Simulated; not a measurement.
What PBE and B2PLYP cost for Rb2K

Rb2K (SMILES [K].[Rb].[Rb]) has 3 atoms, and is taken here as neutral and with spin multiplicity 4, which need not be its ground state. A geometry optimisation at the B2PLYP/def2-TZVPP level (113 basis functions) needed 2.9 min, on 2 threads of an AMD EPYC (Zen 3).

No bond of normal length joins K, Rb and Rb, which come within 5.49 Å. Geometry optimisations, run with an electronic-structure code. Settings: def2-TZVPP (113 functions); unrestricted; core potential. Each one ran with 2 threads of an AMD EPYC (Zen 3).

Method     Energy (hartree)  Dipole (D)  Wall time  Notes
PBE-D4     −647.87925        0.35        75 s
r²SCAN-D4  −648.07415        0.39        3.7 min
B3LYP-D4   −648.15387        0.14        91 s
B2PLYP     −647.77762        –           2.9 min    5 frozen orbitals

No ratio to PBE-D4 is drawn for r²SCAN-D4, B3LYP-D4 or B2PLYP, because of possibly different numbers of steps.

The B2PLYP run was launched with:
    dft run input.yaml --threads 2 --pin off --max-ram 5120MiB --backend cpu --events-out ev --progress --plain --runs-dir out

Each time is the wall time of a single run on a shared host, where other jobs can slow it. The times of the program are those of a development build of December 2026. Unless noted, its times include a search for a lower state from other starts. Results belong to these settings; their convergence is not shown here.
